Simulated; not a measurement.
Na4Li at 3 levels of theory: results, times and hardware

Na4Li has 5 atoms, and is taken here with a charge of +1 and with spin multiplicity 3, which need not be its ground state. A run at the PBE0/def2-TZVP level (142 basis functions) finished in 4.5 s, on 4 threads of an Arm Neoverse V2. Every run below took under ten seconds.

Neighbour distances: Na–Na 3.43 to 3.60 Å, Na–Li 3.18 to 3.20 Å. Single points, run with an electronic-structure code. Settings: def2-TZVP (142 functions); unrestricted; no search from other starts. Each one ran with 4 threads of an Arm Neoverse V2.

Method  Energy (hartree)  Wall time  Notes
PBE     −656.04127        2.6 s      started from an earlier run
r²SCAN  −656.39311        7.5 s      started from an earlier run
PBE0    −656.10166        4.5 s

No ratio to PBE is drawn for r²SCAN or PBE0, because of different settings or a start from an earlier run.

The PBE0 run was launched with:
    dft run in.yaml --threads 4 --pin off --events-out ev --progress --plain --max-ram 3916MiB

Times are wall-clock times, each measured once on a shared host, where other jobs can slow it. The program was a development build of December 2026, and later builds may differ in speed. Results belong to these settings; their convergence is not shown here.
